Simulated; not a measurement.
# ZrTi2C3 at 2 levels of theory: results, times and hardware

The system is a crystal of composition ZrTi2C3. A run at the r²SCAN level (6 atoms, 12×12×6 k mesh) finished in 88 s, on 1 thread of an Arm Neoverse V2. Every run below took under five minutes.

Cell: 6 atoms, space group P-3m1, edges of 3.165, 3.165 and 7.710 Å, angles of 90°, 90° and 120°, 11.15 Å³ per atom. Single points with forces, stress, bands on a path, DOS, Bader charges and populations, computed with an electronic-structure code. Settings: a 12×12×6 k mesh; no spin polarisation. Each run used 1 thread of an Arm Neoverse V2.

| Method | Basis | Gap (eV) | Pressure (GPa) | Largest force (eV/Å) | Wall time | Notes |
| --- | --- | --- | --- | --- | --- | --- |
| PBE | PAW, 420 eV | none | 0.0 | 0.000 | 72 s | also fields on a grid |
| r²SCAN | PAW, 500 eV | none | −0.5 | 0.029 | 88 s |  |

No cost ratio is given, since the runs differ in settings.

The r²SCAN run was launched with `dft run input.yaml --threads 1 --pin off --max-ram 2560MiB --backend cpu --events-out ev --progress --plain --runs-dir out`.

Times are wall-clock times, each measured once on a host shared with other jobs, which makes it rough. The program was a development build of December 2026, and later builds may differ in speed. The results hold for the settings shown, and need not be converged.
